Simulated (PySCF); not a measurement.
# The cost of calculations on CH3FGeO

The system is CH3FGeO in a periodic box. A run at the G₀W₀@PBE0 level (7 atoms, 1×1×1 k mesh) needed 47 s in PySCF, on 2 threads of an Intel Xeon at 2.7 GHz, building on an earlier run. Every run below took under a minute.

Cell: 7 atoms, edges of 12.000, 13.000 and 12.000 Å, angles of 90°. Single points, run with PySCF 2.14.0. Settings: Gaussian basis 6-31g* (all-electron); a 1×1×1 k mesh; no spin polarisation; integrals read from an earlier run. Each one ran with 2 threads of an Intel Xeon at 2.7 GHz.

| Method | Gap (eV) | Correlation energy (eV/atom) | Wall time | Notes |
| --- | --- | --- | --- | --- |
| RPA@PBE | – | −4.106 | 56 s | 12 frozen bands; time includes a second solve with a finite-size correction |
| G₀W₀@PBE0 | 10.10 | – | 47 s | 12 frozen bands |

No ratio is drawn from the two times, because of a start from an earlier run. The 10.10 eV of G₀W₀@PBE0 is a quasiparticle gap; its starting point has 6.07 eV.

The G₀W₀@PBE0 run was launched with `OMP_NUM_THREADS=2 python -u run.py > log`.

Times are wall-clock times, each measured once on a shared host, where other jobs can slow it. Gaps lie between the cell's highest filled and lowest empty level on the k mesh. The results hold for the settings shown, and need not be converged.
